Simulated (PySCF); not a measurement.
# C6H8O: results and run times by method

C6H8O (SMILES C#CCC1CCO1) has 15 atoms, and is taken here as neutral and with spin multiplicity 1. An NMR calculation at the B3LYP/pcSseg-1 level (159 basis functions) finished in 17 s in PySCF, on 1 thread of an Arm Neoverse V1. Every run below took under a minute.

Neighbour distances: C–O 1.43 Å, C–C 1.20 to 1.53 Å, C–H 1.05 to 1.10 Å. NMR calculations with field gradients, computed with PySCF 2.14.0 (with in-house routines). Settings: pcSseg-1 (159 functions); density fitting. Hardware for each run: 1 thread of an Arm Neoverse V1.
- B3LYP: 17 s; mean C shielding 119.4 ppm, mean H shielding 28.52 ppm, HOMO–LUMO gap 7.77 eV
- PBE0 (also fields on a grid): 23 s; mean C shielding 124.9 ppm, mean H shielding 28.42 ppm, HOMO–LUMO gap 8.27 eV

No cost ratio is given, since the runs differ in settings.

Each time is the wall time of a single run on a host shared with other jobs, which makes it rough. The results hold for the settings shown, and need not be converged.
